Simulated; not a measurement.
# C7H6BP: results and run times by method

C7H6BP (SMILES Bc1cccc(C#C)p1) has 15 atoms, and is taken here as neutral and with spin multiplicity 1. A run at the CCSD(T)/def2-SVP level (160 basis functions) needed 1.8 min, on 2 threads of an Arm Neoverse V2. Every run below took under five minutes.

Neighbour distances include: C–P 1.76 to 1.77 Å, C–C 1.22 to 1.43 Å, B–C 1.54 Å, C–H 1.07 to 1.10 Å. Single points, run with an electronic-structure code. Hardware for each run: 2 threads of an Arm Neoverse V2.
- MP2 (def2-TZVPP, 374 functions; 13 frozen orbitals): 32 s; energy −635.33487 hartree, correlation energy −1.32310 hartree
- CCSD(T) (def2-SVP, 160 functions; 13 frozen orbitals): 1.8 min; energy −634.77175 hartree, correlation energy −1.19716 hartree

No ratio is drawn from the two times, since the runs differ in settings.

Another geometry was used too. Neighbour distances include: C–P 1.76 Å, C–C 1.20 to 1.41 Å, B–C 1.54 Å, C–H 1.05 to 1.08 Å. Single point, computed with an electronic-structure code. Settings: def2-SVP (160 functions); no search from other starts. r²SCAN-D4 took 5.1 s on 2 threads of an Arm Neoverse V2. Result: energy −635.93121 hartree, HOMO–LUMO gap 3.10 eV.

The CCSD(T)/def2-SVP run was launched with `dft run input.yaml --threads 2 --pin off --max-ram 5220MiB --events-out events.jsonl --progress --plain --runs-dir runs`.

Each time is the wall time of a single run on a host shared with other jobs, which makes it rough. The times of the program are those of a development build of December 2026. Unless noted, its times include a search for a lower state from other starts. The results hold for the settings shown, and need not be converged.
